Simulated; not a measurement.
# What LDA and CCSD(T) cost for HfBrF3

HfBrF3 (SMILES [F][Hf]([F])([F])[Br]) has 5 atoms, and is taken here as neutral and with spin multiplicity 1. A run at the CCSD(T)/def2-TZVPP level (197 basis functions) took 60 s, on 4 threads of an Arm Neoverse V1. Every run below took under five minutes.

Neighbour distances: Hf–Br 2.50 Å, Hf–F 1.89 Å. Single points, computed with an electronic-structure code. Settings: core potential. Each run used 4 threads of an Arm Neoverse V1.

| Method | Basis | Energy (hartree) | Correlation energy (hartree) | HOMO–LUMO gap (eV) | Dipole (D) | Wall time | Notes |
| --- | --- | --- | --- | --- | --- | --- | --- |
| LDA | def2-TZVPP (197 functions) | −2916.62944 | – | 5.76 | – | 1.1 s |  |
| revPBE-D4 | def2-TZVPP (197 functions) | −2921.92521 | – | 5.92 | – | 2.0 s |  |
| B97M-V | def2-TZVPP (197 functions) | −2921.63139 | – | 6.54 | – | 9.5 s |  |
| r²SCAN-D4 | def2-TZVPP (197 functions) | −2922.08724 | – | 6.45 | 0.05 | 5.5 s | also forces |
| HSE06-D4 | def2-TZVPP (197 functions) | −2921.59034 | – | 7.28 | – | 3.4 s |  |
| PBE0-D4 | def2-TZVPP (197 functions) | −2921.59900 | – | 8.06 | – | 3.1 s |  |
| r²SCAN0 | def2-TZVPP (197 functions) | −2921.99458 | – | – | – | 5.5 s |  |
| B2PLYP | def2-TZVPP (197 functions) | −2921.55797 | – | – | – | 5.5 s | 12 frozen orbitals |
| MP2 | def2-QZVPP (341 functions) | −2920.55072 | −1.77880 | – | – | 13 s | 12 frozen orbitals |
| RPA@PBE | def2-TZVPP (197 functions) | −2920.58350 | −1.96601 | – | – | 5.5 s | 12 frozen orbitals |
| CCSD(T) | def2-TZVPP (197 functions) | −2920.08538 | −1.37775 | – | – | 60 s | 12 frozen orbitals |

With matching settings and hardware, B2PLYP/def2-TZVPP took about 5.2 times as long as LDA/def2-TZVPP, RPA@PBE/def2-TZVPP about 5.2 times and CCSD(T)/def2-TZVPP about 57 times. No ratio to LDA/def2-TZVPP is drawn for r²SCAN-D4/def2-TZVPP or MP2/def2-QZVPP, since the runs differ in settings.

The CCSD(T)/def2-TZVPP run was launched with `dft run in.yaml --threads 4 --pin off --events-out ev --progress --plain --max-ram 10444MiB`.

Times are wall-clock times, each measured once on a host shared with other jobs, which makes it rough. The times of the program are those of a development build of December 2026. Unless noted, its times include a search for a lower state from other starts. Results belong to these settings; their convergence is not shown here.
